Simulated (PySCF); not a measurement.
# What RPA@PBE and G₀W₀@PBE0 cost for MgF2

The system is MgF2 in a periodic box. A run at the G₀W₀@PBE0 level (3 atoms, 1×1×1 k mesh) needed 7.5 s in PySCF, on 2 threads of an Intel Xeon at 2.7 GHz, building on an earlier run. Every run below took under a minute.

Cell: 3 atoms, edges of 12.000, 11.000 and 11.000 Å, angles of 90°. Single points, computed with PySCF 2.14.0. Settings: Gaussian basis def2-svp (all-electron); a 1×1×1 k mesh; no spin polarisation; integrals read from an earlier run. Each run used 2 threads of an Intel Xeon at 2.7 GHz.

| Method | Gap (eV) | Correlation energy (eV/atom) | Wall time | Notes |
| --- | --- | --- | --- | --- |
| RPA@PBE | – | −5.380 | 12 s | 3 frozen bands; time includes a second solve with a finite-size correction |
| G₀W₀@PBE0 | 12.69 | – | 7.5 s | 3 frozen bands |

No ratio is drawn from the two times, because of a start from an earlier run. The 12.69 eV of G₀W₀@PBE0 is a quasiparticle gap; its starting point has 8.38 eV.

The G₀W₀@PBE0 run was launched with `OMP_NUM_THREADS=2 python -u run.py > log`.

Times are wall-clock times, each measured once on a host shared with other jobs, which makes it rough. Gaps lie between the cell's highest filled and lowest empty level on the k mesh. The results hold for the settings shown, and need not be converged.
